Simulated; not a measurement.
What PBE and CCSD(T) cost for C3H2B

C3H2B has 6 atoms, and is taken here with a charge of +1 and with spin multiplicity 1. A run at the CCSD(T)/def2-TZVPP level (152 basis functions) needed 33 s, on 2 threads of an Arm Neoverse V1. Every run below took under a minute.

Neighbour distances: C–C 1.31 Å, B–C 1.37 to 1.47 Å, C–H 1.09 Å. Single points, run with an electronic-structure code. Settings: def2-TZVPP (152 functions). Each one ran with 2 threads of an Arm Neoverse V1.

Method     Energy (hartree)  Correlation energy (hartree)  HOMO–LUMO gap (eV)  Wall time  Notes
PBE-D4     −139.65934        –                             –                   1.9 s
r²SCAN-D4  −139.75506        –                             –                   3.6 s
B3LYP-D4   −139.86035        –                             –                   1.8 s
PBE0-D4    −139.65406        –                             2.22                1.6 s
ωB97M-V    −139.77971        –                             –                   5.5 s
CCSD(T)    −139.51872        −0.55976                      –                   33 s       4 frozen orbitals

On like hardware and at like settings, r²SCAN-D4 took about 1.9 times as long as PBE-D4, ωB97M-V about 2.9 times and CCSD(T) about 17 times.

The CCSD(T) run was launched with:
    dft run in.yaml --threads 2 --pin off --events-out ev --progress --plain --max-ram 4352MiB

Times are wall-clock times, each measured once on a host shared with other jobs, which makes it rough. The program was a development build of December 2026, and later builds may differ in speed. Unless noted, its times include a search for a lower state from other starts. Results belong to these settings; their convergence is not shown here.
